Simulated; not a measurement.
# How long does r²SCAN take for C3H3Na?

C3H3Na has 7 atoms, and is taken here as neutral and with spin multiplicity 1. A run at the r²SCAN-D4/def2-SVP level (72 basis functions) needed 1.1 s, on 1 thread of an Intel Xeon Platinum 8488C (Sapphire Rapids). Every run below took under ten seconds.

Neighbour distances: Na–C 2.32 to 2.77 Å, C–C 1.21 to 1.41 Å, C–H 1.05 to 1.09 Å. Single points, computed with an electronic-structure code. Hardware for each run: 1 thread of an Intel Xeon Platinum 8488C (Sapphire Rapids).
- r²SCAN-D4 (def2-SVP, 72 functions; no search from other starts): 1.1 s; energy −278.07188 hartree
- HF (STO-3G, 27 functions): 0.12 s; energy −273.67588 hartree

No ratio is drawn from the two times, since the runs differ in settings.

The r²SCAN-D4/def2-SVP run was launched with `dft run input.yaml --threads 1 --pin off --max-ram 2610MiB --events-out events.jsonl --progress --plain --runs-dir runs`.

Times are wall-clock times, each measured once on a host shared with other jobs, which makes it rough. The times of the program are those of a development build of December 2026. Unless noted, its times include a search for a lower state from other starts. The results hold for the settings shown, and need not be converged.
